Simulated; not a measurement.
# C10H6F12FeO6 at 6 levels of theory: results, times and hardware

C10H6F12FeO6 has 35 atoms, and is taken here with a charge of +1 and with spin multiplicity 6, which need not be its ground state. A run at the PBE0-D4/def2-TZVP level (949 basis functions) finished in 14 s, on one NVIDIA H100 GPU and 2 threads of an AMD EPYC 7R13 (Zen 3). Every run below took under a minute.

Neighbour distances include: Fe–O 1.97 to 2.33 Å, C–F 1.35 Å, C–O 1.27 to 1.28 Å, C–C 1.40 to 1.54 Å. Single points, computed with an electronic-structure code. Settings: def2-TZVP (949 functions); unrestricted; no search from other starts; density fitting. Each run used one NVIDIA H100 GPU and 2 threads of an AMD EPYC 7R13 (Zen 3).
- PBE-D4 (started from an earlier run): 12 s; energy −3296.41305 hartree
- revPBE-D4 (started from an earlier run): 11 s; energy −3297.99172 hartree
- B97M-V (started from an earlier run): 18 s; energy −3297.80838 hartree
- r²SCAN-D4 (started from an earlier run): 15 s; energy −3297.75287 hartree
- BHLYP-D4 (started from an earlier run): 12 s; energy −3297.72225 hartree
- PBE0-D4: 14 s; energy −3296.38030 hartree

No ratio to PBE-D4 is drawn for the higher levels, because of different settings or a start from an earlier run.

The PBE0-D4 run was launched with `dft run in.yaml --threads 2 --pin off --events-out ev --progress --plain --max-ram 22528MiB --backend cuda --devices 0, --max-vram 18GiB`.

Times are wall-clock times, each measured once on a host shared with other jobs, which makes it rough. Other jobs may have used the GPU too. The program was a development build of December 2026, and later builds may differ in speed. The results hold for the settings shown, and need not be converged.
